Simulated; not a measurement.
# What PBE and MP2 cost for C3HN

C3HN (SMILES [C]=C=C=N) has 5 atoms, and is taken here as neutral and with spin multiplicity 1. A geometry optimisation at the MP2/def2-TZVPP level (138 basis functions) needed 43 s, on 2 threads of an Intel Xeon Platinum 8259CL (Cascade Lake). Every run below took under five minutes.

Neighbour distances at the start: C–N 1.18 Å, C–C 1.26 to 1.30 Å, N–H 1.00 Å. Geometry optimisations, computed with an electronic-structure code.
- PBE-D4 (def2-TZVPP, 138 functions): 13 s on 2 threads of an Intel Xeon Platinum 8259CL (Cascade Lake); energy −169.36567 hartree, dipole 5.36 D
- r²SCAN-D4 (def2-TZVPP, 138 functions): 20 s on 2 threads of an Intel Xeon Platinum 8259CL (Cascade Lake); energy −169.46796 hartree, dipole 5.39 D
- B3LYP-D4 (def2-TZVPP, 138 functions): 14 s on 2 threads of an Intel Xeon Platinum 8259CL (Cascade Lake); energy −169.57462 hartree, dipole 5.46 D
- B2PLYP (def2-TZVPP, 138 functions; 4 frozen orbitals): 59 s on 2 threads of an Intel Xeon Platinum 8259CL (Cascade Lake); energy −169.43026 hartree
- MP2 (def2-TZVPP, 138 functions; 4 frozen orbitals): 43 s on 2 threads of an Intel Xeon Platinum 8259CL (Cascade Lake); energy −169.15640 hartree, correlation energy −0.62899 hartree
- CCSD(T) (cc-pV(T+d)Z; 4 frozen orbitals): 4.0 min on 4 threads of an Arm Neoverse V2; energy −169.19564 hartree, correlation energy −0.67484 hartree

No ratio to PBE-D4/def2-TZVPP is drawn for the higher levels, because of different hardware or settings or possibly different numbers of steps.

The MP2/def2-TZVPP run was launched with `dft run input.yaml --threads 2 --pin off --max-ram 5120MiB --backend cpu --events-out ev --progress --plain --runs-dir out`.

Each time is the wall time of a single run on a shared host, where other jobs can slow it. The times of the program are those of a development build of December 2026. Unless noted, its times include a search for a lower state from other starts. The results hold for the settings shown, and need not be converged.
